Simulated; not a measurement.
# The cost of calculations on Li6ZrN

The system is a crystal of composition Li6ZrN. A run at the r²SCAN level (16 atoms, 10×10×2 k mesh) finished in 83 s, on 1 thread of an Intel Xeon Platinum 8259CL (Cascade Lake).

Cell: 16 atoms, space group P4/nmm, edges of 3.217, 3.217 and 27.755 Å, angles of 90°, 17.95 Å³ per atom. Single points with forces and stress, computed with an electronic-structure code. Settings: no spin polarisation. Hardware for each run: 1 thread of an Intel Xeon Platinum 8259CL (Cascade Lake).
- PBE (plane waves to 420 eV with PAW; 6×6×1 mesh): 13 s; no gap, pressure 0.0 GPa, largest force 0.138 eV/Å
- r²SCAN (plane waves to 500 eV with PAW; 10×10×2 mesh): 83 s; no gap, pressure 0.1 GPa, largest force 0.122 eV/Å

No cost ratio is given, since the runs differ in settings.

The r²SCAN run was launched with `dft run input.yaml --threads 1 --pin off --max-ram 2560MiB --backend cpu --events-out ev --progress --plain --runs-dir out`.

Each time is the wall time of a single run on a shared host, where other jobs can slow it. The times of the program are those of a development build of December 2026. Results belong to these settings; their convergence is not shown here.
